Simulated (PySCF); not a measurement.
# C8H21ClSSi2 at 2 levels of theory: results, times and hardware

C8H21ClSSi2 (SMILES CCCCS[Si](C)(C)[Si](C)(C)Cl) has 33 atoms, and is taken here as neutral and with spin multiplicity 1. An NMR calculation at the PBE0/pcSseg-1 level (337 basis functions) needed 91 s in PySCF, on 2 threads of an AMD EPYC 9R14 (Zen 4).

Neighbour distances include: Si–Cl 2.11 Å, Si–S 2.16 Å, Si–Si 2.34 Å, C–S 1.83 Å. NMR calculations, run with PySCF 2.14.0 (with in-house routines). Settings: pcSseg-1 (337 functions); density fitting. Hardware for each run: 2 threads of an AMD EPYC 9R14 (Zen 4).

| Method | Mean C shielding (ppm) | Mean H shielding (ppm) | HOMO–LUMO gap (eV) | Wall time | Notes |
| --- | --- | --- | --- | --- | --- |
| PBE0 | 170.4 | 30.43 | 6.78 | 91 s | also fields on a grid |
| WP04 | 157.1 | 30.76 | 6.04 | 65 s |  |

No cost ratio is given, since the runs differ in settings.

Times are wall-clock times, each measured once on a host shared with other jobs, which makes it rough. The results hold for the settings shown, and need not be converged.
